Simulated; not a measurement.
# CH8ClF3OSi2 at 12 levels of theory: results, times and hardware

CH8ClF3OSi2 has 16 atoms, and is taken here as neutral and with spin multiplicity 1. A run at the CCSD(T)/def2-TZVPP level (393 basis functions) needed 42 s, on one NVIDIA H100 GPU and 4 threads of an AMD EPYC 7R13 (Zen 3).

Neighbour distances include: Si–F 1.58 Å, Si–O 1.64 to 1.68 Å, Si–C 1.83 Å, Cl–H 1.29 Å. No bond of normal length joins CH6F2OSi2, HCl and HF, which come within 1.65 Å. The geometry need not be a minimum. Single points, run with an electronic-structure code.

| Method | Basis | Energy (hartree) | Correlation energy (hartree) | HOMO–LUMO gap (eV) | Wall time | Hardware | Notes |
| --- | --- | --- | --- | --- | --- | --- | --- |
| BLYP-D4 | def2-TZVPP (393 functions) | −1457.30233 | – | – | 8.0 s | 1 × NVIDIA H100 + 4 threads, AMD EPYC 7R13 (Zen 3) |  |
| PBE-D4 | def2-TZVPP (393 functions) | −1456.43913 | – | – | 11 s | 1 × NVIDIA H100 + 4 threads, AMD EPYC 7R13 (Zen 3) |  |
| B97M-V | def2-TZVPP (393 functions) | −1456.95501 | – | – | 10 s | 1 × NVIDIA H100 + 4 threads, AMD EPYC 7R13 (Zen 3) |  |
| r²SCAN-D4 | def2-TZVPP (393 functions) | −1457.09016 | – | – | 6.5 s | 1 × NVIDIA H100 + 4 threads, AMD EPYC 7R13 (Zen 3) |  |
| HF | STO-3G (60 functions) | −1435.87962 | – | – | 0.40 s | 4 threads, AMD EPYC 7R13 (Zen 3) |  |
| B3LYP-D4 | def2-TZVPP (393 functions) | −1457.44064 | – | – | 7.0 s | 1 × NVIDIA H100 + 4 threads, AMD EPYC 7R13 (Zen 3) |  |
| PBE0-D4 | def2-TZVPP (393 functions) | −1456.54507 | – | 8.81 | 12 s | 1 × NVIDIA H100 + 4 threads, AMD EPYC 7R13 (Zen 3) |  |
| ωB97M-V | def2-TZVPP (393 functions) | −1457.16414 | – | – | 7.5 s | 1 × NVIDIA H100 + 4 threads, AMD EPYC 7R13 (Zen 3) |  |
| B2PLYP | def2-TZVPP (393 functions) | −1456.74181 | – | – | 6.0 s | 1 × NVIDIA H100 + 4 threads, AMD EPYC 7R13 (Zen 3) | 20 frozen orbitals |
| MP2 | def2-QZVPP (735 functions) | −1455.40447 | −1.77865 | – | 7.5 s | 1 × NVIDIA H100 + 4 threads, AMD EPYC 7R13 (Zen 3) | 20 frozen orbitals |
| RPA@PBE | def2-TZVPP (393 functions) | −1456.06326 | −2.59418 | – | 6.5 s | 1 × NVIDIA H100 + 4 threads, AMD EPYC 7R13 (Zen 3) | 20 frozen orbitals |
| CCSD(T) | def2-TZVPP (393 functions) | −1455.32072 | −1.74662 | – | 42 s | 1 × NVIDIA H100 + 4 threads, AMD EPYC 7R13 (Zen 3) | 20 frozen orbitals |

No ratio to PBE-D4/def2-TZVPP is drawn for the higher levels, because of different settings or a GPU on a shared host.

The CCSD(T)/def2-TZVPP run was launched with `dft run in.yaml --threads 4 --pin off --events-out ev --progress --plain --max-ram 66560MiB --backend cuda --devices 0, --max-vram 37GiB`.

Each time is the wall time of a single run on a host shared with other jobs, which makes it rough. Other jobs may have used the GPU too. The program was a development build of December 2026, and later builds may differ in speed. Unless noted, its times include a search for a lower state from other starts. The results hold for the settings shown, and need not be converged.
